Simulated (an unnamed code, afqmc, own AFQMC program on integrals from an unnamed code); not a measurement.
# BSiCl: results and run times by method

BSiCl has 3 atoms, and is taken here with a charge of +1 and with spin multiplicity 2. A run at the CCSDT(Q)/cc-pVTZ level (98 basis functions) needed 95 s in the unnamed code, on one NVIDIA H100 GPU and 2 threads of an AMD EPYC 7R13 (Zen 3).

Neighbour distances: Si–Cl 2.06 Å, B–Si 1.91 Å. Single points, computed with the unnamed code. Settings: unrestricted.

| Method | Basis | Energy (hartree) | Correlation energy (hartree) | Wall time | Hardware | Notes |
| --- | --- | --- | --- | --- | --- | --- |
| PBE | cc-pVTZ (98 functions) | −773.74750 | – | 17 s | 1 × NVIDIA H100 + 2 threads, AMD EPYC 7R13 (Zen 3) |  |
| r²SCAN | cc-pVTZ (98 functions) | −774.04744 | – | 8.5 s | 1 × NVIDIA H100 + 2 threads, AMD EPYC 7R13 (Zen 3) |  |
| HF | cc-pVTZ (98 functions) | −772.75034 | – | 13 s | 1 thread, AMD EPYC 7R13 (Zen 3) |  |
| B3LYP | cc-pVTZ (98 functions) | −774.15082 | – | 14 s | 1 × NVIDIA H100 + 2 threads, AMD EPYC 7R13 (Zen 3) |  |
| PBE0 | cc-pVTZ (98 functions) | −773.80639 | – | 7.5 s | 1 × NVIDIA H100 + 2 threads, AMD EPYC 7R13 (Zen 3) |  |
| ωB97M-V | cc-pVTZ (98 functions) | −774.06248 | – | 13 s | 1 × NVIDIA H100 + 2 threads, AMD EPYC 7R13 (Zen 3) |  |
| B2PLYP | cc-pVTZ (98 functions) | −773.83849 | – | 14 s | 1 × NVIDIA H100 + 2 threads, AMD EPYC 7R13 (Zen 3) | 11 frozen orbitals |
| MP2 | def2-QZVPP (197 functions) | −773.08329 | −0.32166 | 67 s | 1 thread, Intel Xeon 6975P-C (Granite Rapids) | 11 frozen orbitals |
| RPA@PBE | cc-pVTZ (98 functions) | −773.29423 | −0.60847 | 9.0 s | 1 × NVIDIA H100 + 2 threads, AMD EPYC 7R13 (Zen 3) | 11 frozen orbitals |
| CCSD(T) | cc-pVTZ (98 functions) | −773.10955 | −0.35920 | 52 s | 1 × NVIDIA H100 + 2 threads, AMD EPYC 7R13 (Zen 3) | 11 frozen orbitals |
| CCSD(T) | def2-QZVPP (197 functions) | −773.14939 | −0.38776 | 7.1 min | 4 threads, Arm Neoverse V1 | 11 frozen orbitals |
| CCSDT | STO-3G (23 functions) | −764.29266 | −0.10046 | 25 s | 1 thread, Intel Xeon at 2.5 GHz | no frozen orbitals; no search from other starts |
| CCSDT(Q) | cc-pVTZ (98 functions) | −773.11934 | −0.36898 | 95 s | 1 × NVIDIA H100 + 2 threads, AMD EPYC 7R13 (Zen 3) | 11 frozen orbitals |

No ratio to PBE/cc-pVTZ is drawn for the higher levels, because of different hardware or settings or searches for a lower state. ⟨S²⟩ of the unrestricted determinant reaches 1.62, against 0.75 for a pure spin state. CCSDT(Q)/cc-pVTZ lies 9.79 millihartree below CCSD(T)/cc-pVTZ. The T1 diagnostic reaches 0.099, so coupled cluster is less dependable here than usual.

The geometry is the same as above. Single point, run with afqmc (an in-house AFQMC program). Settings: cc-pVDZ (50 functions); restricted open-shell; 13 correlated electrons; integrals made beforehand. AFQMC/HF (phaseless, with the HF trial state; statistical error 2.85 millihartree) result: energy −772.99253 hartree.

The CCSDT(Q)/cc-pVTZ run was launched with `dft run in.yaml --threads 2 --pin off --events-out ev --progress --plain --max-ram 24576MiB --backend cuda --devices 0, --max-vram 18GiB`.

Each time is the wall time of a single run on a shared host, where other jobs can slow it. Other jobs may have used the GPU too. The times of the unnamed code are those of a development build of December 2026. Unless noted, its times include a search for a lower state from other starts. Results belong to these settings; their convergence is not shown here.
